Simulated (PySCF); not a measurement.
# The cost of calculations on CH7O2PSi

CH7O2PSi (SMILES CO[SiH](O)P) has 12 atoms, and is taken here as neutral and with spin multiplicity 1. An NMR calculation at the PBE0/pcSseg-2 level (292 basis functions) needed 61 s in PySCF, on 1 thread of an Arm Neoverse V1. Every run below took under five minutes.

Neighbour distances include: Si–P 2.24 Å, Si–O 1.66 Å, C–O 1.40 Å, P–H 1.43 Å. NMR calculations, computed with PySCF 2.14.0 (with in-house routines). Settings: pcSseg-2 (292 functions); density fitting. Hardware for each run: 1 thread of an Arm Neoverse V1.

| Method | Mean C shielding (ppm) | Mean H shielding (ppm) | HOMO–LUMO gap (eV) | Wall time |
| --- | --- | --- | --- | --- |
| BHandHLYP | 132.1 | 28.43 | 9.14 | 45 s |
| PBE0 | 130.3 | 28.12 | 7.52 | 61 s |
| mPW1PW91 | 129.6 | 28.18 | 7.55 | 47 s |

Each time is the wall time of a single run on a shared host, where other jobs can slow it. The results hold for the settings shown, and need not be converged.
